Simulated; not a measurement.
# How long does r²SCAN take for CHF3OSi?

CHF3OSi (SMILES F[C]O[SiH](F)F) has 7 atoms, and is taken here as neutral and with spin multiplicity 1. A run at the r²SCAN-D4/def2-SVP level (93 basis functions) finished in 5.7 s, on 1 thread of an AMD EPYC (Zen 3). Every run below took under ten seconds.

Neighbour distances include: Si–F 1.58 Å, Si–O 1.65 Å, C–F 1.35 Å, C–O 1.26 Å. Single points, computed with an electronic-structure code. Each one ran with 1 thread of an AMD EPYC (Zen 3).
- r²SCAN-D4 (def2-SVP, 93 functions; no search from other starts): 5.7 s; energy −702.40153 hartree, HOMO–LUMO gap 3.80 eV
- HF (STO-3G, 35 functions): 0.77 s; energy −691.54908 hartree

No cost ratio is given, since the runs differ in settings.

The r²SCAN-D4/def2-SVP run was launched with `dft run input.yaml --threads 1 --pin off --max-ram 2610MiB --events-out events.jsonl --progress --plain --runs-dir runs`.

Times are wall-clock times, each measured once on a shared host, where other jobs can slow it. The times of the program are those of a development build of December 2026. Unless noted, its times include a search for a lower state from other starts. Results belong to these settings; their convergence is not shown here.
